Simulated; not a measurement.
# Al2SnH2O at 2 levels of theory: results, times and hardware

Al2SnH2O has 6 atoms, and is taken here as neutral and with spin multiplicity 1. A run at the r²SCAN-D4/def2-SVP level (86 basis functions) finished in 3.6 s, on 1 thread of an Arm Neoverse V1. Every run below took under ten seconds.

Neighbour distances include: Al–Sn 2.65 to 2.69 Å, Al–Al 2.99 Å, Al–O 1.65 to 1.72 Å, Sn–H 1.80 Å. Single points, computed with an electronic-structure code. Each one ran with 1 thread of an Arm Neoverse V1.

| Method | Basis | Energy (hartree) | Wall time | Notes |
| --- | --- | --- | --- | --- |
| r²SCAN-D4 | def2-SVP (86 functions) | −775.41465 | 3.6 s | no search from other starts; core potential |
| HF | STO-3G (52 functions) | −6516.30442 | 0.81 s |  |

No ratio is drawn from the two times, since the runs differ in settings.

The r²SCAN-D4/def2-SVP run was launched with `dft run input.yaml --threads 1 --pin off --max-ram 2610MiB --events-out events.jsonl --progress --plain --runs-dir runs`.

Each time is the wall time of a single run on a host shared with other jobs, which makes it rough. The times of the program are those of a development build of December 2026. Unless noted, its times include a search for a lower state from other starts. Results belong to these settings; their convergence is not shown here.
